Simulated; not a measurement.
# Timings for C2H7BOSi: r²SCAN, CCSD(T) and more

C2H7BOSi (SMILES BC1OC1[SiH3]) has 12 atoms, and is taken here as neutral and with spin multiplicity 1. A run at the CCSD(T)/def2-SVP level (109 basis functions) finished in 9.0 s, on 2 threads of an Intel Xeon Platinum 8488C (Sapphire Rapids).

Neighbour distances include: Si–C 1.90 Å, C–O 1.41 to 1.44 Å, C–C 1.51 Å, B–C 1.54 Å. Single points, run with an electronic-structure code. Each run used 2 threads of an Intel Xeon Platinum 8488C (Sapphire Rapids).

| Method | Basis | Energy (hartree) | Correlation energy (hartree) | Wall time | Notes |
| --- | --- | --- | --- | --- | --- |
| MP2 | def2-TZVPP (264 functions) | −469.07869 | −0.79141 | 7.2 s | 9 frozen orbitals |
| CCSD(T) | def2-SVP (109 functions) | −468.69334 | −0.71653 | 9.0 s | 9 frozen orbitals |

No cost ratio is given, since the runs differ in settings.

Another geometry was used too. Neighbour distances include: Si–C 1.89 Å, C–O 1.39 to 1.42 Å, C–C 1.49 Å, B–C 1.55 Å. Single point, computed with an electronic-structure code. Settings: def2-SVP (109 functions); no search from other starts. r²SCAN-D4 took 1.5 s on 2 threads of an Intel Xeon Platinum 8488C (Sapphire Rapids). Result: energy −469.53812 hartree, HOMO–LUMO gap 3.92 eV.

The CCSD(T)/def2-SVP run was launched with `dft run input.yaml --threads 2 --pin off --max-ram 5220MiB --events-out events.jsonl --progress --plain --runs-dir runs`.

Times are wall-clock times, each measured once on a shared host, where other jobs can slow it. The times of the program are those of a development build of December 2026. Unless noted, its times include a search for a lower state from other starts. Results belong to these settings; their convergence is not shown here.
